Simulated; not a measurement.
# C2H11AlO2Si: results and run times by method

C2H11AlO2Si (SMILES CC[O+]([SiH3])[AlH2-][OH]) has 17 atoms, and is taken here as neutral and with spin multiplicity 1. A run at the r²SCAN-D4/def2-SVP level (147 basis functions) took 4.8 s, on 2 threads of an Arm Neoverse V2. Every run below took under ten seconds.

Neighbour distances include: Si–O 1.66 Å, Al–O 1.65 to 1.99 Å, C–O 1.42 Å, C–C 1.52 Å. Single points, run with an electronic-structure code. Each run used 2 threads of an Arm Neoverse V2.

| Method | Basis | Energy (hartree) | HOMO–LUMO gap (eV) | Wall time | Notes |
| --- | --- | --- | --- | --- | --- |
| r²SCAN-D4 | def2-SVP (147 functions) | −764.74671 | 5.13 | 4.8 s | no search from other starts |
| HF | STO-3G (49 functions) | −753.56589 | – | 0.28 s |  |

No ratio is drawn from the two times, since the runs differ in settings.

The r²SCAN-D4/def2-SVP run was launched with `dft run input.yaml --threads 2 --pin off --max-ram 6090MiB --events-out events.jsonl --progress --plain --runs-dir runs`.

Times are wall-clock times, each measured once on a shared host, where other jobs can slow it. The times of the program are those of a development build of December 2026. Unless noted, its times include a search for a lower state from other starts. The results hold for the settings shown, and need not be converged.
